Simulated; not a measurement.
# The cost of calculations on CH2ClGeSi

CH2ClGeSi (SMILES [Cl][Ge]1=[Si][CH2]1) has 6 atoms, and is taken here as neutral and with spin multiplicity 2. A run at the r²SCAN-D4/def2-SVP level (92 basis functions) needed 3.6 s, on 2 threads of an Intel Xeon at 2.7 GHz.

Neighbour distances include: Ge–Cl 2.24 Å, Ge–Si 2.61 Å, Ge–C 2.12 Å, Si–C 1.88 Å. Single points, computed with an electronic-structure code. Settings: unrestricted. Hardware for each run: 2 threads of an Intel Xeon at 2.7 GHz.

| Method | Basis | Energy (hartree) | Wall time | Notes |
| --- | --- | --- | --- | --- |
| r²SCAN-D4 | def2-SVP (92 functions) | −2865.35866 | 3.6 s | no search from other starts |
| HF | STO-3G (43 functions) | −2830.45578 | 1.4 s |  |

No cost ratio is given, since the runs differ in settings.

The r²SCAN-D4/def2-SVP run was launched with `dft run input.yaml --threads 2 --pin off --max-ram 4350MiB --events-out events.jsonl --progress --plain --runs-dir runs`.

Times are wall-clock times, each measured once on a host shared with other jobs, which makes it rough. The program was a development build of December 2026, and later builds may differ in speed. Unless noted, its times include a search for a lower state from other starts. Results belong to these settings; their convergence is not shown here.
